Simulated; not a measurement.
# Timings for Cs2RbPdF6: PBE and r²SCAN

The system is a crystal of composition Cs2RbPdF6. A relaxation of cell and atoms at the r²SCAN level (10 atoms, 8×8×8 k mesh) took 4.8 min, on 1 thread of a virtual AMD Turin (Zen 5). Every run below took under five minutes.

Starting cell: 10 atoms, space group Fm-3m, edges of 6.710 Å, angles of 60°, 21.36 Å³ per atom. Relaxations of cell and atoms, run with an electronic-structure code. Further output: populations. Settings: an 8×8×8 k mesh; spin-polarised.

| Method | Basis | Relaxed volume (Å³/atom) | Gap (eV) | Net moment (μB) | Wall time | Hardware | Notes |
| --- | --- | --- | --- | --- | --- | --- | --- |
| PBE | PAW, 420 eV | 21.40 | none | 1.00 | 3.2 min | 1 thread, Arm Neoverse V1 |  |
| r²SCAN | PAW, 500 eV | 20.24 | none | 1.00 | 4.8 min | 1 thread, virtual AMD Turin (Zen 5) | also fields on a grid |

No cost ratio is given, since the runs differ in hardware and settings.

The r²SCAN run was launched with `dft run input.yaml --threads 1 --pin off --max-ram 3072MiB --backend cpu --events-out ev --progress --plain --runs-dir out`.

Times are wall-clock times, each measured once on a shared host, where other jobs can slow it. The program was a development build of December 2026, and later builds may differ in speed. With spin, its times can include a search for a lower state. Some runs may not have reached the lowest state. Results belong to these settings; their convergence is not shown here.
